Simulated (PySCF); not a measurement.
# Timings for Nd2H5: BLYP, B3LYP and more

Nd2H5 has 7 atoms, and is taken here with a charge of +1 and with spin multiplicity 1. A run at the B3LYP level (91 basis functions) finished in 6.9 s in PySCF, on 2 threads of an Arm Neoverse V1, building on an earlier run. Every run below took under a minute.

Neighbour distances: Nd–Nd 4.25 Å, Nd–H 2.00 to 2.12 Å. Single points with forces, computed with PySCF 2.14.0. Settings: Nd lcecp-1-SVP with ECP49, H def2-SVP (91 functions); density fitting; 3 f electrons in the core, outside the multiplicity; started from an earlier run. Hardware for each run: 2 threads of an Arm Neoverse V1.

| Method | Energy (hartree) | HOMO–LUMO gap (eV) | Wall time |
| --- | --- | --- | --- |
| BLYP | −70.44093 | 2.92 | 7.3 s |
| M06-L | −70.51530 | 3.85 | 10 s |
| B3LYP | −70.54966 | 4.53 | 6.9 s |
| PBE0 | −70.48595 | 4.98 | 5.6 s |

No ratio to BLYP is drawn for M06-L, B3LYP or PBE0, because of a start from an earlier run.

The B3LYP run was launched with `OMP_NUM_THREADS=2 python run.py`.

Times are wall-clock times, each measured once on a host shared with other jobs, which makes it rough. Results belong to these settings; their convergence is not shown here.
